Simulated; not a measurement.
# The cost of calculations on Mo3PtGe

The system is a crystal of composition Mo3PtGe. A run at the r²SCAN level (5 atoms, 8×8×6 k mesh) took 58 s, on 1 thread of an Intel Xeon at 2.7 GHz. Every run below took under five minutes.

Cell: 5 atoms, space group P4mm, edges of 3.710, 3.710 and 6.682 Å, angles of 90°, 18.39 Å³ per atom. Single points with forces and stress, computed with an electronic-structure code. Settings: an 8×8×6 k mesh; no spin polarisation. Hardware for each run: 1 thread of an Intel Xeon at 2.7 GHz.

| Method | Basis | Gap (eV) | Pressure (GPa) | Largest force (eV/Å) | Wall time | Notes |
| --- | --- | --- | --- | --- | --- | --- |
| PBE | PAW, 420 eV | none | 0.0 | 0.002 | 3.1 min | also bands on a path, DOS, Bader charges, populations and fields on a grid |
| r²SCAN | PAW, 500 eV | none | −3.0 | 0.209 | 58 s |  |

No cost ratio is given, since the runs differ in settings.

The r²SCAN run was launched with `dft run input.yaml --threads 1 --pin off --max-ram 2560MiB --backend cpu --events-out ev --progress --plain --runs-dir out`.

Each time is the wall time of a single run on a shared host, where other jobs can slow it. The times of the program are those of a development build of December 2026. Results belong to these settings; their convergence is not shown here.
